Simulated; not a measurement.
# What PBEsol and HSE06 cost for Ga32Sb19P13

The system is a periodic cell of composition Ga32Sb19P13. A run at the HSE06 level (64 atoms, 1×1×1 k mesh) finished in 11 min, on 8 threads of an AMD EPYC 7R43 (Zen 3).

Cell: 64 atoms, space group P1, edges of 11.665, 11.672 and 11.632 Å, angles of 90°, 24.74 Å³ per atom. Single points, run with an electronic-structure code. Settings: no spin polarisation. Hardware for each run: 8 threads of an AMD EPYC 7R43 (Zen 3).

| Method | Basis | k mesh | Gap (eV) | Wall time | Notes |
| --- | --- | --- | --- | --- | --- |
| PBEsol | PAW, 420 eV | 2×2×2 | 0.34 | 2.2 min | also analysis of states |
| r²SCAN | PAW, 500 eV | 2×2×2 | 0.78 | 2.4 min |  |
| HSE06 | PAW, 420 eV | 1×1×1 | 1.19 | 11 min | also analysis of states |

No ratio to PBEsol is drawn for r²SCAN or HSE06, since the runs differ in settings.

The HSE06 run was launched with `dft run input.yaml --threads 8 --pin off --max-ram 40960MiB --backend cpu --events-out ev --progress --plain --runs-dir out`.

Each time is the wall time of a single run on a shared host, where other jobs can slow it. The times of the program are those of a development build of December 2026. Gaps are read on the k mesh, which can miss the band edges. Results belong to these settings; their convergence is not shown here.
